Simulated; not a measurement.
# What r²SCAN and HSE06 cost for B12SbN11

The system is a supercell of composition B12SbN11. A run at the HSE06 level (24 atoms, 1×1×1 shifted k mesh) finished in 5.2 s, on one NVIDIA H100 GPU and 4 threads of an AMD EPYC 7R13 (Zen 3). Every run below took under ten seconds.

Cell: 24 atoms, edges of 5.099, 5.099 and 7.649 Å, angles of 60°, 5.86 Å³ per atom. Single points with forces, populations and analysis of states, computed with an electronic-structure code. Settings: a 1×1×1 shifted k mesh; no spin polarisation; symmetry off.
- r²SCAN (plane waves to 500 eV with PAW): 3.1 s on 4 threads of an AMD EPYC 7R13 (Zen 3); gap 1.96 eV, largest force 0.625 eV/Å
- HSE06 (plane waves to 420 eV with PAW): 5.2 s on one NVIDIA H100 GPU and 4 threads of an AMD EPYC 7R13 (Zen 3); gap 2.95 eV, largest force 0.488 eV/Å

No cost ratio is given, since the runs differ in hardware and settings. At one k point in this cell, the results of HSE06 may be off.

The HSE06 run was launched with `dft run in.yaml --threads 4 --pin off --max-ram 42750MiB --runs-dir r --events-out ev --progress --plain --backend cuda --devices 0, --max-vram 37GiB`.

Times are wall-clock times, each measured once on a shared host, where other jobs can slow it. Other jobs may have used the GPU too. The program was a development build of December 2026, and later builds may differ in speed. Gaps lie between the cell's highest filled and lowest empty level on the k mesh. The 1×1×1 mesh is coarse, and a denser one would cost more. Results belong to these settings; their convergence is not shown here.
